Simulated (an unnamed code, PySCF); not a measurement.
# C7H7OS at 4 levels of theory: results, times and hardware

C7H7OS (SMILES CC(=O)c1ccc[s+]c1) has 16 atoms, and is taken here with a charge of +1 and with spin multiplicity 1. A run at the CCSD(T)/def2-SVP level (165 basis functions) needed 80 s in the unnamed code, on 4 threads of an Arm Neoverse V1.

Neighbour distances: C–S 1.68 to 1.70 Å, C–O 1.21 Å, C–C 1.38 to 1.54 Å, C–H 1.09 to 1.10 Å. Single points, run with the unnamed code. Each one ran with 4 threads of an Arm Neoverse V1.

| Method | Basis | Energy (hartree) | Correlation energy (hartree) | Wall time | Notes |
| --- | --- | --- | --- | --- | --- |
| MP2 | def2-TZVPP (388 functions) | −742.92100 | −1.49300 | 20 s | 13 frozen orbitals |
| CCSD(T) | def2-SVP (165 functions) | −742.22579 | −1.32824 | 80 s | 13 frozen orbitals |

No ratio is drawn from the two times, since the runs differ in settings.

Another geometry was used too. Neighbour distances: C–S 1.68 to 1.69 Å, C–O 1.20 Å, C–C 1.37 to 1.53 Å, C–H 1.08 to 1.09 Å. TDDFT calculation with polarisability, computed with PySCF 2.14.0 (with in-house routines). Settings: def2-SVPD (246 functions); density fitting; PBE0 (6 singlets and 2 triplets). Result: lowest singlet excitation 2.85 eV, HOMO–LUMO gap 3.95 eV.

Another geometry was used too. Neighbour distances: C–S 1.69 Å, C–O 1.20 Å, C–C 1.37 to 1.54 Å, C–H 1.08 to 1.09 Å. Single point, run with the unnamed code. Settings: def2-SVP (165 functions); no search from other starts. r²SCAN-D4 took 3.0 s on 4 threads of an Arm Neoverse V1. Result: energy −743.49449 hartree.

The CCSD(T)/def2-SVP run was launched with `dft run input.yaml --threads 4 --pin off --max-ram 7830MiB --events-out events.jsonl --progress --plain --runs-dir runs`.

Each time is the wall time of a single run on a shared host, where other jobs can slow it. The unnamed code was a development build of December 2026, and later builds may differ in speed. Unless noted, its times include a search for a lower state from other starts. Results belong to these settings; their convergence is not shown here.
